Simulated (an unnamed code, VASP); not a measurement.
# Ca3Mg13O16 at 2 levels of theory: results, times and hardware

The system is a periodic cell of composition Ca3Mg13O16. A run at the r²SCAN level (64 atoms, 1×1×1 shifted k mesh) finished in 98 min in VASP, with 1 MPI rank on an AMD EPYC 9755.

Cell: 64 atoms, space group P1, edges of 8.683 Å, angles of 90°, 10.23 Å³ per atom. Single points with forces and stress, computed with VASP 6.6.1. Settings: plane waves to 520 eV with PAW (Ca_sv, Mg, O); a 1×1×1 shifted k mesh; no spin polarisation; symmetry off.
- PBEsol: 27 min with 1 MPI rank on an AMD EPYC 7R43 (Zen 3); gap 5.20 eV, pressure −0.1 GPa, largest force 0.078 eV/Å
- r²SCAN (also fields on a grid): 98 min with 1 MPI rank on an AMD EPYC 9755; gap 6.11 eV, pressure −0.5 GPa, largest force 0.299 eV/Å

No ratio is drawn from the two times, since the runs differ in hardware and settings. The gap is 0.91 eV wider with r²SCAN than with PBEsol. The time of r²SCAN includes a first step with PBE, which took 23 min. A busy host probably lengthened the run of r²SCAN.

The cell is the same as above. Single point with forces, populations and analysis of states, computed with the unnamed code. Settings: plane waves to 500 eV with PAW; a 1×1×1 shifted k mesh; no spin polarisation; symmetry off. r²SCAN result: gap 6.14 eV, largest force 0.166 eV/Å.

Each step of the r²SCAN (VASP) run was launched with `mpirun -np 1 vasp_std > vasp.out`.

Times are wall-clock times, each measured once on a host shared with other jobs, which makes it rough. Gaps are read on the k mesh, which can miss the band edges. The 1×1×1 mesh is coarse, and a denser one would cost more. Results belong to these settings; their convergence is not shown here.
